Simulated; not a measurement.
# PbSn3 at 2 levels of theory: results, times and hardware

The system is a crystal of composition PbSn3. A run at the r²SCAN level (8 atoms, 6×6×6 k mesh) took 31 s, on 1 thread of an Intel Xeon 6975P-C (Granite Rapids). Every run below took under a minute.

Cell: 8 atoms, space group P6_3/mmc, edges of 6.693, 6.693 and 5.834 Å, angles of 90°, 90° and 120°, 28.29 Å³ per atom. Single points with forces and stress, computed with an electronic-structure code. Settings: no spin polarisation.
- PBE (plane waves to 420 eV with PAW; 5×5×5 mesh): 3.6 s on 4 threads of an Intel Xeon Platinum 8259CL (Cascade Lake); no gap, pressure 1.3 GPa, largest force 0.114 eV/Å
- r²SCAN (plane waves to 500 eV with PAW; 6×6×6 mesh; also populations and fields on a grid): 31 s on 1 thread of an Intel Xeon 6975P-C (Granite Rapids); no gap, pressure 0.3 GPa, largest force 0.096 eV/Å

No cost ratio is given, since the runs differ in hardware and settings.

The r²SCAN run was launched with `dft run input.yaml --threads 1 --pin off --max-ram 2560MiB --backend cpu --events-out ev --progress --plain --runs-dir out`.

Times are wall-clock times, each measured once on a host shared with other jobs, which makes it rough. The program was a development build of December 2026, and later builds may differ in speed. The results hold for the settings shown, and need not be converged.
